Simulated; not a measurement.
# The cost of calculations on C4H9NSSe

C4H9NSSe (SMILES CN(C)C(=S)C[SeH]) has 16 atoms, and is taken here as neutral and with spin multiplicity 1. A run at the CCSD(T)/def2-SVP level (165 basis functions) finished in 79 s, on 4 threads of an Arm Neoverse V1.

Neighbour distances include: C–Se 1.97 Å, C–S 1.66 Å, C–N 1.35 to 1.45 Å, C–C 1.50 Å. Single points, run with an electronic-structure code. Each run used 4 threads of an Arm Neoverse V1.
- MP2 (def2-TZVPP, 371 functions; 19 frozen orbitals): 16 s; energy −3009.94874 hartree, correlation energy −1.34662 hartree
- CCSD(T) (def2-SVP, 165 functions; 19 frozen orbitals): 79 s; energy −3009.13860 hartree, correlation energy −1.20308 hartree

No ratio is drawn from the two times, since the runs differ in settings.

Another geometry was used too. Neighbour distances include: C–Se 1.99 Å, C–S 1.65 Å, C–N 1.34 to 1.44 Å, C–C 1.49 Å. Single point, computed with an electronic-structure code. Settings: def2-SVP (165 functions); no search from other starts. r²SCAN-D4 took 2.9 s on 4 threads of an Arm Neoverse V1. Result: energy −3011.60232 hartree.

The CCSD(T)/def2-SVP run was launched with `dft run input.yaml --threads 4 --pin off --max-ram 7830MiB --events-out events.jsonl --progress --plain --runs-dir runs`.

Each time is the wall time of a single run on a shared host, where other jobs can slow it. The program was a development build of December 2026, and later builds may differ in speed. Unless noted, its times include a search for a lower state from other starts. The results hold for the settings shown, and need not be converged.
